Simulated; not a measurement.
# How long does CCSD(T) take for BSi2H6SF?

BSi2H6SF (SMILES FB(S)[SiH2][SiH3]) has 11 atoms, and is taken here as neutral and with spin multiplicity 1. A run at the CCSD(T)/def2-TZVPP level (272 basis functions) needed 2.3 min, on 4 threads of a virtual AMD Turin. Every run below took under five minutes.

Neighbour distances include: Si–Si 2.34 Å, B–S 1.80 Å, B–Si 2.03 Å, B–F 1.33 Å. Single points, computed with an electronic-structure code. Hardware for each run: 4 threads of a virtual AMD Turin.

| Method | Basis | Energy (hartree) | Correlation energy (hartree) | HOMO–LUMO gap (eV) | Dipole (D) | Wall time | Notes |
| --- | --- | --- | --- | --- | --- | --- | --- |
| LDA | def2-TZVPP (272 functions) | −1100.98257 | – | 4.46 | – | 2.0 s |  |
| revPBE-D4 | def2-TZVPP (272 functions) | −1105.42486 | – | 4.61 | – | 2.5 s |  |
| B97M-V | def2-TZVPP (272 functions) | −1105.36380 | – | 5.07 | – | 8.5 s |  |
| r²SCAN-D4 | def2-TZVPP (272 functions) | −1105.49736 | – | 5.04 | 0.62 | 5.5 s | also forces |
| HSE06-D4 | def2-TZVPP (272 functions) | −1105.09831 | – | 5.81 | – | 5.0 s |  |
| PBE0-D4 | def2-TZVPP (272 functions) | −1105.12573 | – | 6.58 | – | 3.8 s |  |
| ωB97X-V | def2-TZVPP (272 functions) | −1105.44412 | – | 10.96 | – | 7.5 s |  |
| B2PLYP | def2-TZVPP (272 functions) | −1105.18088 | – | – | – | 6.5 s | 17 frozen orbitals |
| MP2 | def2-QZVPP (504 functions) | −1104.04577 | −0.83714 | – | – | 25 s | 17 frozen orbitals |
| RPA@PBE | def2-TZVPP (272 functions) | −1104.45565 | −1.35464 | – | – | 5.5 s | 17 frozen orbitals |
| CCSD(T) | def2-TZVPP (272 functions) | −1104.04527 | −0.87084 | – | – | 2.3 min | 17 frozen orbitals |

At the same numerical settings on the same kind of machine, B2PLYP/def2-TZVPP took about 3.2 times as long as LDA/def2-TZVPP, RPA@PBE/def2-TZVPP about 2.8 times and CCSD(T)/def2-TZVPP about 67 times. No ratio to LDA/def2-TZVPP is drawn for r²SCAN-D4/def2-TZVPP or MP2/def2-QZVPP, since the runs differ in settings.

Each time is the wall time of a single run on a host shared with other jobs, which makes it rough. The times of the program are those of a development build of December 2026. Unless noted, its times include a search for a lower state from other starts. Results belong to these settings; their convergence is not shown here.
